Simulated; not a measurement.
# Timings for Na32SbF31: PBEsol and HSE06

The system is a supercell of composition Na32SbF31. A run at the HSE06 level (64 atoms, 1×1×1 shifted k mesh) took 20 s, on one NVIDIA GB200 GPU and 8 threads of an Arm Neoverse V2. Every run below took under a minute.

Cell: 64 atoms, edges of 9.260 Å, angles of 90°, 12.41 Å³ per atom. Single point with forces, populations and analysis of states, run with an electronic-structure code. Settings: plane waves to 420 eV with PAW; a 1×1×1 shifted k mesh; spin-polarised; symmetry off. HSE06 took 20 s on one NVIDIA GB200 GPU and 8 threads of an Arm Neoverse V2. Result: gap 1.71 eV, largest force 0.089 eV/Å, net moment 2.00 μB.

Starting cell: 64 atoms, edges of 9.260 Å, angles of 90°, 12.41 Å³ per atom. Its atoms' positions may differ from those above. Relaxation of the atoms, computed with an electronic-structure code. Further output: populations. Settings: plane waves to 420 eV with PAW; a 1×1×1 shifted k mesh; no spin polarisation; symmetry off. PBEsol took 21 s on one NVIDIA H100 GPU and 2 threads of an AMD EPYC 7R13 (Zen 3). Result: no gap.

The HSE06 run was launched with `dft run in.yaml --threads 8 --pin off --max-ram 118750MiB --runs-dir r --events-out ev --progress --plain --backend cuda --devices 0, --max-vram 170GiB`.

Each time is the wall time of a single run on a host shared with other jobs, which makes it rough. Other jobs may have used the GPU too. The program was a development build of December 2026, and later builds may differ in speed. With spin, its times can include a search for a lower state. Gaps lie between the cell's highest filled and lowest empty level on the k mesh. The 1×1×1 mesh is coarse, and a denser one would cost more. Results belong to these settings; their convergence is not shown here.
